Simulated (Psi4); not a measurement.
# How long does CCSD take for Li4H4?

Li4H4 has 8 atoms, and is taken here with a charge of −1 and with spin multiplicity 2. A run at the CCSD/def2-SVPD level (80 basis functions) needed 49 s in Psi4, on 1 thread of an Intel Xeon Platinum 8488C (Sapphire Rapids). Every run below took under a minute.

Neighbour distances: Li–Li 2.44 to 2.93 Å, Li–H 1.56 to 1.60 Å. Single points, run with Psi4 1.11. Settings: def2-SVPD (80 functions); unrestricted. Each one ran with 1 thread of an Intel Xeon Platinum 8488C (Sapphire Rapids).
- HF: 3.6 s; energy −32.07390 hartree
- MP2 (no frozen orbitals): 5.1 s; energy −32.19740 hartree, correlation energy −0.12350 hartree
- CCSD (no frozen orbitals): 49 s; energy −32.23387 hartree, correlation energy −0.15998 hartree

On like hardware and at like settings, CCSD took about 9.6 times as long as MP2. The highest filled level lies above zero in at least one run, where the extra charge is then held only by the finite basis. MP2 gives 77 % of the correlation energy of CCSD.

The CCSD run was launched with `psi4 input.in input.out -n 1`.

Each time is the wall time of a single run on a shared host, where other jobs can slow it. Results belong to these settings; their convergence is not shown here.
